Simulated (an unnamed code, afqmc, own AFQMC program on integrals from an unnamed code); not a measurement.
# YNH3O at 8 levels of theory: results, times and hardware

YNH3O has 6 atoms, and is taken here as neutral and with spin multiplicity 4, which need not be its ground state.

Neighbour distances: Y–O 2.00 Å, Y–N 2.60 Å, O–H 0.96 Å, N–H 1.03 Å. Single points, run with the unnamed code. Settings: unrestricted; core potential.

| Method | Basis | Energy (hartree) | Correlation energy (hartree) | Wall time | Hardware | Notes |
| --- | --- | --- | --- | --- | --- | --- |
| PBE | def2-TZVP (120 functions) | −169.94169 | – | 27 s | 1 thread, AMD EPYC 7R13 (Zen 3) |  |
| r²SCAN | def2-TZVP (120 functions) | −170.03899 | – | 49 s | 1 thread, AMD EPYC 7R13 (Zen 3) |  |
| B3LYP | def2-TZVP (120 functions) | −170.10431 | – | 33 s | 1 thread, AMD EPYC 7R13 (Zen 3) |  |
| PBE0 | def2-TZVP (120 functions) | −169.92810 | – | 26 s | 1 thread, AMD EPYC 7R13 (Zen 3) |  |
| ωB97M-V | def2-TZVP (120 functions) | −169.94931 | – | 63 s | 1 thread, AMD EPYC 7R13 (Zen 3) |  |
| B2PLYP | def2-TZVP (120 functions) | −169.84506 | – | 43 s | 1 thread, AMD EPYC 7R13 (Zen 3) | 6 frozen orbitals |
| CCSD(T) | def2-TZVPP (160 functions) | −169.48802 | −0.50744 | 53 s | 1 × NVIDIA H100 + 1 thread, AMD EPYC 7R13 (Zen 3) | 6 frozen orbitals |
| CCSD(T) | def2-QZVPP (285 functions) | −169.53039 | −0.54150 | 5.2 min | 1 × NVIDIA H100 + 1 thread, AMD EPYC 7R13 (Zen 3) | 6 frozen orbitals |

No ratio to PBE/def2-TZVP is drawn for the higher levels, because of different hardware or settings or searches for a lower state.

The geometry is the same as above. Single point, computed with afqmc (an in-house AFQMC program). Settings: def2-TZVP (120 functions); unrestricted; 17 correlated electrons; integrals made beforehand. AFQMC/HF (phaseless, with the HF trial state; statistical error 1.38 millihartree) result: energy −169.47446 hartree.

The AFQMC/HF/def2-TZVP run was launched with `afqmc ham --method phaseless --trial hf --walkers 1000 --populations 20 --least-time 40 --time-step 0.005 --steps-per-block 20 --equilibration-blocks 160 --max-blocks 4000 --target-error 0.0012000000000000001 --factor-cut 1e-05 --start spin_pure --seed 4741 --taylor-order 6`.

Each time is the wall time of a single run on a shared host, where other jobs can slow it. Other jobs may have used the GPU too. The times of the unnamed code are those of a development build of December 2026. Unless noted, its times include a search for a lower state from other starts. Results belong to these settings; their convergence is not shown here.
